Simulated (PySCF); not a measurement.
Timings for C10H10Yb: BLYP, B3LYP and more

C10H10Yb has 21 atoms, and is taken here with a charge of +1 and with spin multiplicity 1. A run at the B3LYP level (223 basis functions) took 21 s in PySCF, on 4 threads of an Arm Neoverse V2, building on an earlier run. Every run below took under a minute.

Neighbour distances: Yb–C 2.55 to 2.57 Å, C–C 1.43 Å, C–H 1.10 Å. Single points with forces, run with PySCF 2.14.0. Settings: Yb lcecp-1-SVP with ECP59, C def2-SVP, H def2-SVP (223 functions); density fitting; 13 f electrons in the core, outside the multiplicity; started from an earlier run. Each run used 4 threads of an Arm Neoverse V2.

Method  Energy (hartree)  HOMO–LUMO gap (eV)  Wall time
BLYP    −425.81992        3.09                19 s
r²SCAN  −425.84696        3.71                32 s
B3LYP   −426.06450        4.54                21 s
PBE0    −425.59670        5.11                21 s

No ratio to BLYP is drawn for r²SCAN, B3LYP or PBE0, because of a start from an earlier run.

The B3LYP run was launched with:
    OMP_NUM_THREADS=4 python run.py

Times are wall-clock times, each measured once on a shared host, where other jobs can slow it. The results hold for the settings shown, and need not be converged.
